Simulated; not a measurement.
The cost of calculations on C8H12OS

C8H12OS has 22 atoms, and is taken here as neutral and with spin multiplicity 3, which need not be its ground state. A run at the PBE0-D4/def2-TZVP level (388 basis functions) needed 76 s, on 4 threads of an Intel Xeon 6975P-C (Granite Rapids).

Neighbour distances include: S–O 1.99 Å, C–S 1.83 to 1.94 Å, C–C 1.40 to 1.41 Å, O–H 0.98 Å. Single points, run with an electronic-structure code. Settings: def2-TZVP (388 functions); unrestricted; no search from other starts. Each run used 4 threads of an Intel Xeon 6975P-C (Granite Rapids).

Method   Energy (hartree)  Wall time  Notes
PBE-D4   −784.77224        16 s       started from an earlier run
PBE0-D4  −784.82181        76 s

No ratio is drawn from the two times, since the runs differ in settings.

The PBE0-D4 run was launched with:
    dft run in.yaml --threads 4 --pin off --events-out ev --progress --plain --max-ram 6963MiB

Each time is the wall time of a single run on a host shared with other jobs, which makes it rough. The times of the program are those of a development build of December 2026. Results belong to these settings; their convergence is not shown here.
